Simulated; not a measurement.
# How long does HSE06 take for Pt36Se72?

The system is a slab of composition Pt36Se72. A run at the HSE06 level (108 atoms, 1×1×1 k mesh) needed 17 min, on one NVIDIA GB300 GPU and 8 threads of an Arm Neoverse V2.

Cell: 108 atoms, edges of 22.202, 22.202 and 18.000 Å, angles of 90°, 90° and 120°. Single points with forces, populations and analysis of states, run with an electronic-structure code. Settings: a 1×1×1 k mesh; no spin polarisation. Each one ran with one NVIDIA GB300 GPU and 8 threads of an Arm Neoverse V2.
- PBEsol (plane waves to 420 eV with PAW; also stress): 29 s; gap 1.69 eV, largest force 0.014 eV/Å
- r²SCAN (plane waves to 500 eV with PAW): 36 s; gap 1.94 eV, largest force 0.296 eV/Å
- HSE06 (plane waves to 420 eV with PAW): 17 min; gap 2.29 eV, largest force 0.033 eV/Å

No ratio to PBEsol is drawn for r²SCAN or HSE06, since the runs differ in settings. From PBEsol to HSE06 the gap goes from 1.69 to 2.29 eV.

The HSE06 run was launched with `dft run in.yaml --threads 8 --pin off --max-ram 118750MiB --runs-dir r --events-out ev --progress --plain --backend cuda --devices 0,`.

Each time is the wall time of a single run on a shared host, where other jobs can slow it. Other jobs may have used the GPU too. The program was a development build of December 2026, and later builds may differ in speed. Gaps lie between the cell's highest filled and lowest empty level on the k mesh. Results belong to these settings; their convergence is not shown here.
